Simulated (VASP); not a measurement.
# TmOCl: results and run times by method

The system is a crystal of composition TmOCl. A run at the r²SCAN level (6 atoms, 5×5×2 k mesh) needed 64 min in VASP, with 1 MPI rank on an AMD EPYC (Zen 5).

Cell: 6 atoms, space group Pmmn, edges of 3.707, 4.155 and 9.201 Å, angles of 90°, 23.62 Å³ per atom. Single points with forces and stress, computed with VASP 6.6.1. Settings: a 5×5×2 k mesh.
- PBE+U (plane waves to 600 eV with PAW (Cl, O, Tm); U = 1 eV on Tm; spin-polarised; also populations and fields on a grid): 22 min with 1 MPI rank on an Intel Xeon Platinum 8559C (Emerald Rapids); gap 0.88 eV, pressure 1.3 GPa, largest force 0.378 eV/Å
- PBEsol+U (plane waves to 600 eV with PAW (Cl, O, Tm); U = 7 eV on Tm; no spin polarisation; also fields on a grid): 11 min with 1 MPI rank on an AMD EPYC (Zen 5); gap 1.56 eV, pressure −2.8 GPa, largest force 0.316 eV/Å
- r²SCAN (plane waves to 800 eV with PAW (Cl, O, Tm); spin-polarised; also populations): 64 min with 1 MPI rank on an AMD EPYC (Zen 5); gap 1.39 eV, pressure −0.5 GPa, largest force 0.207 eV/Å

No ratio to PBE+U is drawn for r²SCAN, since the runs differ in hardware and settings. The time of r²SCAN includes a first step with PBE, which took 26 min.

Each step of the r²SCAN run was launched with `mpirun -np 1 vasp_std > vasp.out`.

Times are wall-clock times, each measured once on a shared host, where other jobs can slow it. Gaps are read on the k mesh, which can miss the band edges. Some runs may not have reached the lowest state. The results hold for the settings shown, and need not be converged.
